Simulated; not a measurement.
# AlSn at 2 levels of theory: results, times and hardware

The system is a crystal of composition AlSn. A run at the r²SCAN level (4 atoms, 12×12×6 k mesh) finished in 9.7 s, on 1 thread of an Intel Xeon 6975P-C (Granite Rapids).

Cell: 4 atoms, space group P6_3/mmc, edges of 4.462, 4.462 and 5.619 Å, angles of 90°, 90° and 120°, 24.22 Å³ per atom. Single points with forces and stress, run with an electronic-structure code. Settings: a 12×12×6 k mesh; no spin polarisation. Each run used 1 thread of an Intel Xeon 6975P-C (Granite Rapids).
- PBE (plane waves to 420 eV with PAW; also bands on a path, DOS, Bader charges, populations and fields on a grid): 31 s; no gap, pressure 0.0 GPa
- r²SCAN (plane waves to 500 eV with PAW): 9.7 s; no gap, pressure −1.6 GPa

No ratio is drawn from the two times, since the runs differ in settings.

The r²SCAN run was launched with `dft run input.yaml --threads 1 --pin off --max-ram 2560MiB --backend cpu --events-out ev --progress --plain --runs-dir out`.

Times are wall-clock times, each measured once on a host shared with other jobs, which makes it rough. The times of the program are those of a development build of December 2026. Results belong to these settings; their convergence is not shown here.
